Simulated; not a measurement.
What PBE and CCSDT(Q) cost for CH4Ga

CH4Ga has 6 atoms, and is taken here with a charge of +1 and with spin multiplicity 1. A run at the CCSDT(Q)/cc-pVDZ level (61 basis functions) needed 12 s, on 1 thread of an Arm Neoverse V1. Every run below took under a minute.

Neighbour distances: Ga–C 1.94 Å, Ga–H 1.57 Å, C–H 1.09 Å. Single points, computed with an electronic-structure code. Settings: cc-pVDZ (61 functions). Each one ran with 1 thread of an Arm Neoverse V1.

Method         Energy (hartree)  Correlation energy (hartree)  HOMO–LUMO gap (eV)  Wall time  Notes
BLYP           −1964.93287       –                             –                   7.0 s
PBE            −1964.52844       –                             –                   7.0 s
r²SCAN         −1964.84354       –                             –                   17 s
HF             −1978.07841       –                             –                   2.4 s      unrestricted; scalar-relativistic
B3LYP          −1964.94494       –                             –                   4.6 s
PBE0           −1964.58162       –                             1.54                2.9 s
ωB97M-V        −1964.75727       –                             6.21                11 s
B2PLYP         −1964.42468       –                             –                   5.5 s      15 frozen orbitals
MP2            −1963.18881       −0.16086                      –                   0.51 s     15 frozen orbitals; no search from other starts
MRCISD+Q(8,8)  −1963.23250       –                             –                   16 s       frozen core
CCSD(T)        −1963.23154       −0.20359                      –                   1.0 s      15 frozen orbitals
BCCD(T)        −1963.23156       −0.20360                      –                   1.1 s      15 frozen orbitals
CCSDT(Q)       −1963.23246       −0.20450                      –                   12 s       15 frozen orbitals

On like hardware and at like settings, MRCISD+Q(8,8) took about 2.3 times as long as PBE, CCSD(T) about 0.15 times and CCSDT(Q) about 1.7 times. A ratio under one can come from fewer iterations or a quieter host. No ratio to PBE is drawn for MP2, since the runs differ in settings. CCSDT(Q) lies 0.92 millihartree below CCSD(T).

The CCSDT(Q) run was launched with:
    dft run in.yaml --threads 1 --pin off --events-out ev --progress --plain --max-ram 2393MiB

Times are wall-clock times, each measured once on a host shared with other jobs, which makes it rough. The times of the program are those of a development build of December 2026. Unless noted, its times include a search for a lower state from other starts. Results belong to these settings; their convergence is not shown here.
